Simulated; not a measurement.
# Ca2H3Br at 2 levels of theory: results, times and hardware

The system is a crystal of composition Ca2H3Br. A relaxation of cell and atoms at the r²SCAN level (12 atoms, 6×6×1 k mesh) took 89 s, on 1 thread of a virtual AMD Turin (Zen 5).

Starting cell: 12 atoms, space group P6_3/mmc, edges of 3.301, 3.301 and 19.029 Å, angles of 90°, 90° and 120°, 14.96 Å³ per atom. Relaxations of cell and atoms, run with an electronic-structure code. Settings: a 6×6×1 k mesh; no spin polarisation.
- PBE (plane waves to 420 eV with PAW): 27 s on 1 thread of an AMD EPYC 9R14 (Zen 4); relaxed volume 15.20 Å³/atom, gap 1.55 eV
- r²SCAN (plane waves to 500 eV with PAW): 89 s on 1 thread of a virtual AMD Turin (Zen 5); relaxed volume 14.98 Å³/atom, gap 2.08 eV

No cost ratio is given, since the runs differ in hardware and settings.

The r²SCAN run was launched with `dft run input.yaml --threads 1 --pin off --max-ram 3072MiB --backend cpu --events-out ev --progress --plain --runs-dir out`.

Times are wall-clock times, each measured once on a shared host, where other jobs can slow it. The times of the program are those of a development build of December 2026. Gaps are read on the k mesh, which can miss the band edges. Results belong to these settings; their convergence is not shown here.
